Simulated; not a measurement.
What BHLYP and RPA@HF cost for SnSi3H10

SnSi3H10 has 14 atoms, and is taken here with a charge of −1 and with spin multiplicity 2. A run at the RPA@HF/def2-SVP level (130 basis functions) needed 11 s, on 4 threads of an Arm Neoverse V2. Every run below took under a minute.

Neighbour distances: Sn–Si 2.56 Å, Sn–H 1.71 Å, Si–H 1.49 Å. Single point, computed with an electronic-structure code. Settings: def2-TZVPP (316 functions); unrestricted; density fitting; core potential. BHLYP took 56 s on 4 threads of an Arm Neoverse V2. Result: energy −1088.69214 hartree.

Another geometry was used too. Neighbour distances: Sn–Si 2.87 Å, Sn–H 1.92 Å, Si–H 1.67 Å. The geometry need not be a minimum. Single point, run with an electronic-structure code. Settings: def2-SVP (130 functions); unrestricted; scalar-relativistic; core potential. RPA@HF (24 frozen orbitals) took 11 s on 4 threads of an Arm Neoverse V2. Result: energy −1087.74807 hartree, correlation energy −0.56600 hartree.

The RPA@HF/def2-SVP run was launched with:
    dft run in.yaml --threads 4 --pin off --events-out ev --progress --plain --max-ram 11315MiB

Each time is the wall time of a single run on a host shared with other jobs, which makes it rough. The program was a development build of December 2026, and later builds may differ in speed. Unless noted, its times include a search for a lower state from other starts. The results hold for the settings shown, and need not be converged.
